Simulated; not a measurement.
# What HF and r²SCAN cost for C5H11NS

C5H11NS (SMILES CC(N)C1CC1S) has 18 atoms, and is taken here as neutral and with spin multiplicity 1. A run at the r²SCAN-D4/def2-SVP level (157 basis functions) finished in 2.4 s, on 4 threads of an Arm Neoverse V1. Every run below took under ten seconds.

Neighbour distances include: C–S 1.80 Å, C–N 1.45 Å, C–C 1.50 to 1.53 Å, S–H 1.33 Å. Single points, computed with an electronic-structure code. Each one ran with 4 threads of an Arm Neoverse V1.
- r²SCAN-D4 (def2-SVP, 157 functions; no search from other starts): 2.4 s; energy −649.57634 hartree
- HF (STO-3G, 50 functions): 0.22 s; energy −640.31212 hartree

No ratio is drawn from the two times, since the runs differ in settings.

The r²SCAN-D4/def2-SVP run was launched with `dft run input.yaml --threads 4 --pin off --max-ram 7830MiB --events-out events.jsonl --progress --plain --runs-dir runs`.

Times are wall-clock times, each measured once on a host shared with other jobs, which makes it rough. The times of the program are those of a development build of December 2026. Unless noted, its times include a search for a lower state from other starts. Results belong to these settings; their convergence is not shown here.
